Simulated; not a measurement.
# How long does r²SCAN take for AlGeSbH3F?

AlGeSbH3F (SMILES [F][AlH2-][Sb+]#[GeH]) has 7 atoms, and is taken here as neutral and with spin multiplicity 1. A run at the r²SCAN-D4/def2-SVP level (105 basis functions) needed 1.6 s, on 2 threads of an Intel Xeon Platinum 8375C (Ice Lake).

Neighbour distances include: Ge–Sb 2.54 Å, Al–Sb 2.74 Å, Al–F 1.65 Å, Ge–H 1.62 Å. Single points, run with an electronic-structure code. Hardware for each run: 2 threads of an Intel Xeon Platinum 8375C (Ice Lake).

| Method | Basis | Energy (hartree) | HOMO–LUMO gap (eV) | Wall time | Notes |
| --- | --- | --- | --- | --- | --- |
| r²SCAN-D4 | def2-SVP (105 functions) | −2660.95596 | 1.35 | 1.6 s | no search from other starts; core potential |
| HF | STO-3G (62 functions) | −8641.84873 | – | 0.60 s |  |

No cost ratio is given, since the runs differ in settings.

The r²SCAN-D4/def2-SVP run was launched with `dft run input.yaml --threads 2 --pin off --max-ram 4350MiB --events-out events.jsonl --progress --plain --runs-dir runs`.

Each time is the wall time of a single run on a shared host, where other jobs can slow it. The program was a development build of December 2026, and later builds may differ in speed. Unless noted, its times include a search for a lower state from other starts. The results hold for the settings shown, and need not be converged.
